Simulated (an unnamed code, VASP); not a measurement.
# SiSb: results and run times by method

The system is a crystal of composition SiSb. A run at the r²SCAN level (2 atoms, 10×10×10 k mesh) finished in 98 s in VASP, with 1 MPI rank on an AMD EPYC 7R13 (Zen 3).

Starting cell: 2 atoms, space group Fm-3m, edges of 3.956 Å, angles of 60°, 21.88 Å³ per atom. Relaxation of cell and atoms, computed with the unnamed code. Settings: plane waves to 420 eV with PAW; a 14×14×14 k mesh; no spin polarisation; PBEsol. Result: relaxed volume 21.79 Å³/atom, no gap.

Another cell: 2 atoms, space group Fm-3m, edges of 4.009 Å, angles of 60°, 22.78 Å³ per atom. Single point with fields on a grid, run with VASP 6.6.1. Settings: plane waves to 550 eV with PAW (Sb, Si); a 10×10×10 k mesh; no spin polarisation. r²SCAN took 98 s with 1 MPI rank on an AMD EPYC 7R13 (Zen 3). Result: no gap, pressure −1.4 GPa.

The time of r²SCAN includes a first step with PBE, which took 21 s. A busy host probably lengthened the run of r²SCAN.

Each step of the r²SCAN run was launched with `mpirun -np 1 vasp_std > vasp.out`.

Each time is the wall time of a single run on a shared host, where other jobs can slow it. The unnamed code was a development build of December 2026. The results hold for the settings shown, and need not be converged.
